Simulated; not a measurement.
# What ωB97X and PBE0 cost for CH3BF2

CH3BF2 has 7 atoms, and is taken here with a charge of −1 and with spin multiplicity 2. A run at the PBE0/def2-TZVPD level (181 basis functions) finished in 28 s, on 1 thread of an AMD EPYC (Zen 3).

Neighbour distances: B–F 1.33 Å, B–C 1.56 Å, C–H 1.09 to 1.10 Å. Single point, run with an electronic-structure code. Settings: def2-TZVPD (181 functions); unrestricted; no search from other starts. PBE0 took 28 s on 1 thread of an AMD EPYC (Zen 3). Result: energy −264.39306 hartree.

Another geometry was used too. Neighbour distances: B–F 1.46 to 1.53 Å, B–C 1.32 Å, C–H 1.03 to 1.31 Å. The geometry need not be a minimum. Single point, computed with an electronic-structure code. Settings: aug-cc-pVDZ (119 functions); unrestricted. ωB97X took 76 s on 4 threads of an Arm Neoverse V1. Result: energy −264.41927 hartree.

The PBE0/def2-TZVPD run was launched with `dft run input.yaml --threads 1 --pin off --max-ram 2610MiB --events-out events.jsonl --progress --plain --runs-dir runs`.

Each time is the wall time of a single run on a shared host, where other jobs can slow it. The program was a development build of December 2026, and later builds may differ in speed. Unless noted, its times include a search for a lower state from other starts. Results belong to these settings; their convergence is not shown here.
